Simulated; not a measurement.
# What r²SCAN and CCSD(T) cost for C4H8Be

C4H8Be (SMILES [BeH][C](C)=CC) has 13 atoms, and is taken here as neutral and with spin multiplicity 1. A run at the CCSD(T)/def2-SVP level (105 basis functions) took 9.3 s, on 2 threads of an Arm Neoverse V2.

Neighbour distances: C–C 1.35 to 1.52 Å, Be–C 1.67 Å, C–H 1.10 Å, Be–H 1.33 Å. Single points, run with an electronic-structure code. Each one ran with 2 threads of an Arm Neoverse V2.
- MP2 (def2-TZVPP, 255 functions; 4 frozen orbitals): 5.1 s; energy −171.54219 hartree, correlation energy −0.74894 hartree
- CCSD(T) (def2-SVP, 105 functions; 4 frozen orbitals): 9.3 s; energy −171.27369 hartree, correlation energy −0.66706 hartree

No cost ratio is given, since the runs differ in settings.

Another geometry was used too. Neighbour distances: C–C 1.34 to 1.51 Å, Be–C 1.70 Å, C–H 1.09 Å, Be–H 1.28 Å. Single point, computed with an electronic-structure code. Settings: def2-SVP (105 functions); no search from other starts. r²SCAN-D4 took 1.6 s on 2 threads of an Arm Neoverse V2. Result: energy −171.70002 hartree.

The CCSD(T)/def2-SVP run was launched with `dft run input.yaml --threads 2 --pin off --max-ram 4350MiB --events-out events.jsonl --progress --plain --runs-dir runs`.

Times are wall-clock times, each measured once on a shared host, where other jobs can slow it. The times of the program are those of a development build of December 2026. Unless noted, its times include a search for a lower state from other starts. Results belong to these settings; their convergence is not shown here.
